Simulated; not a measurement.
SiAsH2: results and run times by method

SiAsH2 has 4 atoms, and is taken here with a charge of +1 and with spin multiplicity 1. A run at the CCSDT(Q)/cc-pVDZ level (55 basis functions) needed 3.6 s, on 1 thread of an Intel Xeon 6975P-C (Granite Rapids). Every run below took under ten seconds.

Neighbour distances: Si–As 2.33 Å, As–H 1.52 Å. Single points, computed with an electronic-structure code. Each run used 1 thread of an Intel Xeon 6975P-C (Granite Rapids).

Method    Basis                   Energy (hartree)  Correlation energy (hartree)  Wall time  Notes
PBE       cc-pVDZ (55 functions)  −2525.69654       –                             3.5 s      unrestricted
r²SCAN    cc-pVDZ (55 functions)  −2526.13527       –                             5.5 s      unrestricted
HF        cc-pVDZ (55 functions)  −2523.93670       –                             3.2 s      unrestricted
B3LYP     cc-pVDZ (55 functions)  −2526.24504       –                             2.0 s      unrestricted
PBE0      cc-pVDZ (55 functions)  −2525.78443       –                             2.3 s      unrestricted
ωB97M-V   cc-pVDZ (55 functions)  −2526.03528       –                             6.0 s      unrestricted
B2PLYP    cc-pVDZ (55 functions)  −2525.63461       –                             2.9 s      19 frozen orbitals; unrestricted
MP2       6-31G* (58 functions)   −2523.79964       −0.14740                      5.0 s      19 frozen orbitals; unrestricted
RPA@PBE   cc-pVDZ (55 functions)  −2524.25075       −0.34485                      5.5 s      19 frozen orbitals; unrestricted
CCSD(T)   cc-pVDZ (55 functions)  −2524.15206       −0.21646                      0.84 s     19 frozen orbitals
CCSDT     cc-pVDZ (55 functions)  −2524.15352       −0.21791                      2.6 s      19 frozen orbitals
CCSDT(Q)  cc-pVDZ (55 functions)  −2524.15417       −0.21857                      3.6 s      19 frozen orbitals

No ratio to PBE/cc-pVDZ is drawn for the higher levels, because of different settings or searches for a lower state. ⟨S²⟩ of the unrestricted determinant reaches 0.28, against 0.00 for a pure spin state. CCSDT(Q)/cc-pVDZ lies 2.11 millihartree below CCSD(T)/cc-pVDZ.

The CCSDT(Q)/cc-pVDZ run was launched with:
    dft run in.yaml --threads 1 --pin off --events-out ev --progress --plain --max-ram 2393MiB

Each time is the wall time of a single run on a shared host, where other jobs can slow it. The times of the program are those of a development build of December 2026. Unless noted, its times include a search for a lower state from other starts. Results belong to these settings; their convergence is not shown here.
